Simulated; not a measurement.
What PBE and CCSD(T) cost for Zr5

Zr5 has 5 atoms, and is taken here as neutral and with spin multiplicity 1. A run at the CCSD(T)/def2-SVP level (155 basis functions) finished in 3.4 min, on 4 threads of an Arm Neoverse V2, building on an earlier run. Every run below took under five minutes.

Neighbour distances: Zr–Zr 2.76 to 2.85 Å. Single points, computed with an electronic-structure code. Settings: no search from other starts. Each one ran with 4 threads of an Arm Neoverse V2.

Method        Basis                      Energy (hartree)  Correlation energy (hartree)  HOMO–LUMO gap (eV)  Wall time  Notes
PBE-D4        def2-TZVP (200 functions)  −235.17140        –                             0.23                4.9 s      core potential; started from an earlier run; also forces
r²SCAN-D4     def2-TZVP (200 functions)  −235.13990        –                             0.41                9.0 s      core potential; started from an earlier run
HF            STO-3G (135 functions)     −17515.70858      –                             5.51                13 s
CAM-B3LYP-D4  def2-TZVP (200 functions)  −234.69096        –                             3.20                20 s       core potential; started from an earlier run
HSE06-D4      def2-TZVP (200 functions)  −234.96421        –                             0.78                6.0 s      core potential; started from an earlier run
PBE0-D4       def2-TZVP (200 functions)  −234.96252        –                             1.48                6.5 s      core potential; started from an earlier run
MP2           def2-TZVP (200 functions)  −234.09022        −1.92354                      –                   26 s       no frozen orbitals; core potential; started from an earlier run
RPA@PBE       def2-TZVP (200 functions)  −234.49928        −2.47120                      –                   30 s       no frozen orbitals; core potential; started from an earlier run
CCSD(T)       def2-SVP (155 functions)   −233.64999        −1.55773                      –                   3.4 min    no frozen orbitals; core potential; started from an earlier run

No ratio to PBE-D4/def2-TZVP is drawn for the higher levels, since the runs differ in settings. The T1 diagnostic reaches 0.074, so coupled cluster is less dependable here than usual.

The CCSD(T)/def2-SVP run was launched with:
    dft run in.yaml --threads 4 --pin off --events-out ev --progress --plain --max-ram 4787MiB

Times are wall-clock times, each measured once on a host shared with other jobs, which makes it rough. The program was a development build of December 2026, and later builds may differ in speed. The results hold for the settings shown, and need not be converged.
